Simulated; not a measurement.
The cost of calculations on LiBCl3

LiBCl3 has 5 atoms, and is taken here with a charge of +1 and with spin multiplicity 1. A run at the CCSD(T)/def2-TZVPPD level (212 basis functions) needed 15 s, on 4 threads of an Intel Xeon Platinum 8259CL (Cascade Lake). Every run below took under a minute.

Neighbour distances: B–Cl 1.69 to 1.77 Å, Li–Cl 2.20 Å, Li–B 2.57 Å. Single points, computed with an electronic-structure code. Settings: def2-TZVPPD (212 functions). Each one ran with 4 threads of an Intel Xeon Platinum 8259CL (Cascade Lake).

Method     Energy (hartree)  Correlation energy (hartree)  HOMO–LUMO gap (eV)  Wall time  Notes
PBE-D4     −1412.31908       –                             –                   1.8 s
r²SCAN-D4  −1412.83107       –                             –                   3.2 s
B3LYP-D4   −1412.99558       –                             –                   2.8 s
PBE0-D4    −1412.43724       –                             7.47                2.8 s
ωB97M-V    −1412.85937       –                             –                   6.5 s
CCSD(T)    −1411.39552       −0.77966                      –                   15 s       16 frozen orbitals

At the same numerical settings on the same kind of machine, r²SCAN-D4 took about 1.8 times as long as PBE-D4, ωB97M-V about 3.6 times and CCSD(T) about 8.1 times.

The CCSD(T) run was launched with:
    dft run in.yaml --threads 4 --pin off --events-out ev --progress --plain --max-ram 9574MiB

Times are wall-clock times, each measured once on a shared host, where other jobs can slow it. The times of the program are those of a development build of December 2026. Unless noted, its times include a search for a lower state from other starts. Results belong to these settings; their convergence is not shown here.
